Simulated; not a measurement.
# Timings for C3H2FGa: HF and r²SCAN

C3H2FGa (SMILES C#C[CH-][Ga+][F]) has 7 atoms, and is taken here as neutral and with spin multiplicity 3, which need not be its ground state. A run at the r²SCAN-D4/def2-SVP level (98 basis functions) needed 4.2 s, on 2 threads of an Intel Xeon Platinum 8259CL (Cascade Lake). Every run below took under ten seconds.

Neighbour distances: Ga–F 1.81 Å, Ga–C 2.23 Å, C–C 1.23 to 1.32 Å, C–H 1.05 to 1.08 Å. Single points, computed with an electronic-structure code. Settings: unrestricted. Hardware for each run: 2 threads of an Intel Xeon Platinum 8259CL (Cascade Lake).
- r²SCAN-D4 (def2-SVP, 98 functions; no search from other starts): 4.2 s; energy −2139.58248 hartree
- HF (STO-3G, 40 functions): 7.2 s; energy −2112.25281 hartree

No cost ratio is given, since the runs differ in settings. ⟨S²⟩ of the unrestricted determinant reaches 2.51, against 2.00 for a pure spin state.

The r²SCAN-D4/def2-SVP run was launched with `dft run input.yaml --threads 2 --pin off --max-ram 4350MiB --events-out events.jsonl --progress --plain --runs-dir runs`.

Times are wall-clock times, each measured once on a host shared with other jobs, which makes it rough. The program was a development build of December 2026, and later builds may differ in speed. Unless noted, its times include a search for a lower state from other starts. Results belong to these settings; their convergence is not shown here.
